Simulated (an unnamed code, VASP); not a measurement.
# InP: results and run times by method

The system is a crystal of composition InP. A run at the r²SCAN level (4 atoms, 10×10×10 k mesh) finished in 11 min in VASP, with 1 MPI rank on an AMD EPYC 9R45 (Zen 5).

Starting cell: 2 atoms, space group Pmmm, edges of 2.932, 3.799 and 3.927 Å, angles of 90°, 21.87 Å³ per atom. Relaxation of cell and atoms, run with the unnamed code. Further output: fields on a grid. Settings: plane waves to 420 eV with PAW; an 18×14×14 k mesh; no spin polarisation; PBE. Result: relaxed volume 21.79 Å³/atom, no gap.

Another cell: 4 atoms, space group P4/nmm, edges of 4.647, 4.647 and 4.535 Å, angles of 90°, 24.48 Å³ per atom. Single point with forces and stress, computed with VASP 6.6.1. Settings: plane waves to 520 eV with PAW (In_d, P); a 10×10×10 k mesh; no spin polarisation. r²SCAN took 11 min with 1 MPI rank on an AMD EPYC 9R45 (Zen 5). Result: no gap, pressure −7.9 GPa, largest force 1.929 eV/Å.

The forces show that the atoms are well away from equilibrium. The time of r²SCAN includes a first step with PBE, which took 2.0 min.

Each step of the r²SCAN run was launched with `mpirun -np 1 vasp_std > vasp.out`.

Each time is the wall time of a single run on a shared host, where other jobs can slow it. The unnamed code was a development build of December 2026. Results belong to these settings; their convergence is not shown here.
